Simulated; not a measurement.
# Timings for W17Se37: PBE, HSE06 and more

The system is a supercell of composition W17Se37 with a charge of +2 per cell. A run at the HSE06 level (54 atoms, 1×1×1 shifted k mesh) needed 2.4 min, on one NVIDIA H100 GPU and 2 threads of an AMD EPYC 7R13 (Zen 3), building on an earlier run. Every run below took under five minutes.

Cell: 54 atoms, edges of 9.750, 9.750 and 12.826 Å, angles of 90°, 90° and 120°, 19.55 Å³ per atom. Single points with forces, computed with an electronic-structure code. Settings: a 1×1×1 shifted k mesh; spin-polarised; total moment held. Each run used one NVIDIA H100 GPU and 2 threads of an AMD EPYC 7R13 (Zen 3).
- PBE (plane waves to 550 eV with PAW (an earlier set)): 11 s; gap 0.08 eV, largest force 0.023 eV/Å, net moment 2.00 μB
- r²SCAN (plane waves to 500 eV with PAW (an earlier set)): 12 s; gap 0.13 eV, largest force 0.423 eV/Å, net moment 2.00 μB
- HSE06 (plane waves to 420 eV with PAW (an earlier set); started from an earlier run; also populations, field gradients and analysis of states): 2.4 min; largest force 0.603 eV/Å

No ratio to PBE is drawn for r²SCAN or HSE06, since the runs differ in settings. At one k point in this cell, the results of HSE06 may be off.

Times are wall-clock times, each measured once on a host shared with other jobs, which makes it rough. Other jobs may have used the GPU too. The program was a development build of December 2026, and later builds may differ in speed. With spin, its times can include a search for a lower state. Gaps lie between the cell's highest filled and lowest empty level on the k mesh. The 1×1×1 mesh is coarse, and a denser one would cost more. Results belong to these settings; their convergence is not shown here.
